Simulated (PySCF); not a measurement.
# Timings for AuP3H5: PBE and ωB97X

AuP3H5 has 9 atoms, and is taken here with a charge of +1 and with spin multiplicity 1. A run at the ωB97X-D3(BJ)/def2-TZVP level (181 basis functions) needed 16 s in PySCF, on 1 thread of an Arm Neoverse V1. Every run below took under a minute.

Neighbour distances: Au–P 2.26 Å, P–P 2.21 Å, P–H 1.42 to 1.43 Å. Single points, computed with PySCF 2.14.0 (with in-house routines). Settings: def2-TZVP (181 functions); density fitting; core potential. Hardware for each run: 1 thread of an Arm Neoverse V1.
- PBE-D3(BJ): 20 s; energy −1162.18070 hartree, HOMO–LUMO gap 2.62 eV
- ωB97X-D3(BJ): 16 s; energy −1162.71379 hartree, HOMO–LUMO gap 8.42 eV

At the same numerical settings on the same kind of machine, ωB97X-D3(BJ) took about 0.80 times as long as PBE-D3(BJ). A ratio under one can come from fewer iterations or a quieter host.

Each time is the wall time of a single run on a host shared with other jobs, which makes it rough. Results belong to these settings; their convergence is not shown here.
